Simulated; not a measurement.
# The cost of calculations on CH3ClOSW

CH3ClOSW (SMILES [CH3][W](=[O])(=[S])[Cl]) has 8 atoms, and is taken here as neutral and with spin multiplicity 3, which need not be its ground state. A run at the CCSD(T)/def2-SVP level (111 basis functions) finished in 55 s, on 2 threads of an Intel Xeon 6975P-C (Granite Rapids).

Neighbour distances include: W–Cl 2.30 Å, W–S 2.35 Å, W–O 1.68 Å, W–C 2.10 Å. Single points, run with an electronic-structure code. Settings: unrestricted; core potential. Each one ran with 2 threads of an Intel Xeon 6975P-C (Granite Rapids).
- MP2 (def2-TZVPP, 244 functions; 12 frozen orbitals): 46 s; energy −1039.29436 hartree, correlation energy −1.22401 hartree
- CCSD(T) (def2-SVP, 111 functions; 12 frozen orbitals): 55 s; energy −1038.56339 hartree, correlation energy −0.95896 hartree

No cost ratio is given, since the runs differ in settings.

Another geometry was used too. Neighbour distances include: W–Cl 2.28 Å, W–S 2.13 Å, W–O 1.69 Å, W–C 2.09 Å. Single point, computed with an electronic-structure code. Settings: def2-TZVPD (239 functions); unrestricted; core potential. PBE0 took 32 s on 2 threads of an Intel Xeon 6975P-C (Granite Rapids). Result: energy −1040.34324 hartree.

The CCSD(T)/def2-SVP run was launched with `dft run input.yaml --threads 2 --pin off --max-ram 5220MiB --events-out events.jsonl --progress --plain --runs-dir runs`.

Each time is the wall time of a single run on a host shared with other jobs, which makes it rough. The times of the program are those of a development build of December 2026. Unless noted, its times include a search for a lower state from other starts. Results belong to these settings; their convergence is not shown here.
